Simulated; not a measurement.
# What HF and r²SCAN cost for SiSbH5O2Cl

SiSbH5O2Cl (SMILES O[SiH](O)[SbH2+][Cl]) has 10 atoms, and is taken here with a charge of +1 and with spin multiplicity 1. A run at the r²SCAN-D4/def2-SVP level (115 basis functions) finished in 1.2 s, on 2 threads of an Intel Xeon 6975P-C (Granite Rapids). Every run below took under ten seconds.

Neighbour distances include: Sb–Cl 2.29 Å, Si–Sb 2.67 Å, Si–O 1.59 Å, Sb–H 1.67 Å. Single points, computed with an electronic-structure code. Hardware for each run: 2 threads of an Intel Xeon 6975P-C (Granite Rapids).

| Method | Basis | Energy (hartree) | HOMO–LUMO gap (eV) | Wall time | Notes |
| --- | --- | --- | --- | --- | --- |
| r²SCAN-D4 | def2-SVP (115 functions) | −1142.82702 | 5.14 | 1.2 s | no search from other starts; core potential |
| HF | STO-3G (60 functions) | −7142.03534 | – | 0.36 s |  |

No cost ratio is given, since the runs differ in settings.

The r²SCAN-D4/def2-SVP run was launched with `dft run input.yaml --threads 2 --pin off --max-ram 4350MiB --events-out events.jsonl --progress --plain --runs-dir runs`.

Times are wall-clock times, each measured once on a shared host, where other jobs can slow it. The program was a development build of December 2026, and later builds may differ in speed. Unless noted, its times include a search for a lower state from other starts. The results hold for the settings shown, and need not be converged.
